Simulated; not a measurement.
# The cost of calculations on RbSrCl3

The system is a crystal of composition RbSrCl3. A run at the r²SCAN level (10 atoms, 4×4×6 k mesh) needed 95 s, on 2 threads of an Intel Xeon Platinum 8259CL (Cascade Lake).

Cell: 10 atoms, space group P4/mbm, edges of 7.734, 7.734 and 5.716 Å, angles of 90°, 34.19 Å³ per atom. Single points with forces, stress, Bader charges and fields on a grid, run with an electronic-structure code. Settings: plane waves to 500 eV with PAW; a 4×4×6 k mesh; no spin polarisation. Each run used 2 threads of an Intel Xeon Platinum 8259CL (Cascade Lake).
- PBE: 74 s; gap 4.97 eV, pressure 0.5 GPa, largest force 0.017 eV/Å
- r²SCAN: 95 s; gap 5.63 eV, pressure −0.1 GPa, largest force 0.015 eV/Å

No cost ratio is given, since the runs differ in settings. The gap is 0.66 eV wider with r²SCAN than with PBE.

Starting cell: 10 atoms, space group P4/mbm, edges of 7.641, 7.641 and 5.651 Å, angles of 90°, 32.99 Å³ per atom. Relaxation of cell and atoms, computed with an electronic-structure code. Settings: plane waves to 500 eV with PAW; a 4×4×4 k mesh; no spin polarisation. r²SCAN+rVV10 took 58 s on 4 threads of an Arm Neoverse V1. Result: relaxed volume 33.20 Å³/atom, gap 5.53 eV.

The r²SCAN run was launched with `dft run input.yaml --threads 2 --pin off --max-ram 4096MiB --backend cpu --events-out ev --progress --plain --runs-dir out`.

Each time is the wall time of a single run on a host shared with other jobs, which makes it rough. The times of the program are those of a development build of December 2026. Gaps are read on the k mesh, which can miss the band edges. The results hold for the settings shown, and need not be converged.
